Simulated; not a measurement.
The cost of calculations on Mo24Te47

The system is a supercell of composition Mo24Te47. A run at the HSE06 level (71 atoms, 1×1×1 shifted k mesh) needed 53 s, on one NVIDIA H100 GPU and 4 threads of an AMD EPYC 7R13 (Zen 3), building on an earlier run.

Cell: 71 atoms, edges of 12.031, 12.031 and 13.773 Å, angles of 90°, 90° and 120°, 24.32 Å³ per atom. Single points with forces, computed with an electronic-structure code. Settings: no spin polarisation. Each run used one NVIDIA H100 GPU and 4 threads of an AMD EPYC 7R13 (Zen 3).

Method  Basis                         k mesh         Gap (eV)  Largest force (eV/Å)  Wall time  Notes
PBE     PAW (an earlier set), 420 eV  2×2×2 shifted  0.71      0.071                 18 s       started from an earlier run; also populations and analysis of states
r²SCAN  PAW (an earlier set), 500 eV  2×2×2 shifted  0.83      0.297                 9.0 s
HSE06   PAW (an earlier set), 420 eV  1×1×1 shifted  1.31      0.623                 53 s       started from an earlier run; also populations and analysis of states

No ratio to PBE is drawn for r²SCAN or HSE06, since the runs differ in settings.

Each time is the wall time of a single run on a host shared with other jobs, which makes it rough. Other jobs may have used the GPU too. The times of the program are those of a development build of December 2026. Gaps lie between the cell's highest filled and lowest empty level on the k mesh. Results belong to these settings; their convergence is not shown here.
